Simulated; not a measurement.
# C2H7BGaN: results and run times by method

C2H7BGaN (SMILES CBN=[CH][GaH2]) has 12 atoms, and is taken here as neutral and with spin multiplicity 1. A run at the CCSD(T)/def2-TZVPP level (270 basis functions) finished in 5.2 min, on 4 threads of an Arm Neoverse V1. Every run below took under ten minutes.

Neighbour distances include: Ga–C 2.02 Å, C–N 1.29 Å, B–N 1.43 Å, B–C 1.55 Å. Single points, computed with an electronic-structure code. Each one ran with 4 threads of an Arm Neoverse V1.

| Method | Basis | Energy (hartree) | Correlation energy (hartree) | HOMO–LUMO gap (eV) | Dipole (D) | Wall time | Notes |
| --- | --- | --- | --- | --- | --- | --- | --- |
| LDA | def2-TZVPP (270 functions) | −2080.37952 | – | 1.86 | – | 1.6 s |  |
| BLYP-D4 | def2-TZVPP (270 functions) | −2084.92028 | – | 2.08 | – | 2.6 s |  |
| B97M-V | def2-TZVPP (270 functions) | −2084.54692 | – | 2.71 | – | 12 s |  |
| r²SCAN-D4 | def2-TZVPP (270 functions) | −2084.79728 | – | 2.50 | 0.64 | 6.5 s | also forces |
| HSE06-D4 | def2-TZVPP (270 functions) | −2084.44573 | – | 3.57 | – | 4.5 s |  |
| PBE0-D4 | def2-TZVPP (270 functions) | −2084.45659 | – | 4.36 | – | 3.8 s |  |
| r²SCANh-D4 | def2-TZVPP (270 functions) | −2084.77928 | – | 3.37 | – | 7.5 s |  |
| B2PLYP | def2-TZVPP (270 functions) | −2084.39369 | – | – | – | 7.5 s | 13 frozen orbitals |
| MP2 | def2-QZVPP (527 functions) | −2083.42306 | −1.15099 | – | – | 35 s | 13 frozen orbitals |
| RPA@PBE | def2-TZVPP (270 functions) | −2083.58291 | −1.43311 | – | – | 7.5 s | 13 frozen orbitals |
| CCSD(T) | def2-TZVPP (270 functions) | −2083.16398 | −0.93978 | – | – | 5.2 min | 13 frozen orbitals |

On like hardware and at like settings, B2PLYP/def2-TZVPP took about 4.7 times as long as LDA/def2-TZVPP, RPA@PBE/def2-TZVPP about 4.7 times and CCSD(T)/def2-TZVPP about 190 times. No ratio to LDA/def2-TZVPP is drawn for r²SCAN-D4/def2-TZVPP or MP2/def2-QZVPP, since the runs differ in settings.

Times are wall-clock times, each measured once on a host shared with other jobs, which makes it rough. The times of the program are those of a development build of December 2026. Unless noted, its times include a search for a lower state from other starts. Results belong to these settings; their convergence is not shown here.
